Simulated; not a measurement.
# Timings for Si15C16P: PBE, HSE06 and more

The system is a supercell of composition Si15C16P with a charge of −1 per cell. A run at the HSE06 level (32 atoms, 1×1×1 shifted k mesh) took 16 s, on one NVIDIA H100 GPU and 2 threads of an AMD EPYC 7R13 (Zen 3), building on an earlier run. Every run below took under a minute.

Cell: 32 atoms, edges of 6.188, 6.188 and 10.129 Å, angles of 90°, 90° and 120°, 10.50 Å³ per atom. Single points with forces, run with an electronic-structure code. Settings: a 1×1×1 shifted k mesh; no spin polarisation. Hardware for each run: one NVIDIA H100 GPU and 2 threads of an AMD EPYC 7R13 (Zen 3).
- PBE (plane waves to 550 eV with PAW): 2.4 s; gap 0.43 eV, largest force 0.030 eV/Å
- r²SCAN (plane waves to 500 eV with PAW): 9.1 s; gap 0.51 eV, largest force 0.331 eV/Å
- HSE06 (plane waves to 420 eV with PAW; started from an earlier run; also populations and analysis of states): 16 s; largest force 0.125 eV/Å

No ratio to PBE is drawn for r²SCAN or HSE06, since the runs differ in settings. At one k point in this cell, the results of HSE06 may be off.

Each time is the wall time of a single run on a shared host, where other jobs can slow it. Other jobs may have used the GPU too. The times of the program are those of a development build of December 2026. Gaps lie between the cell's highest filled and lowest empty level on the k mesh. The 1×1×1 mesh is coarse, and a denser one would cost more. The results hold for the settings shown, and need not be converged.
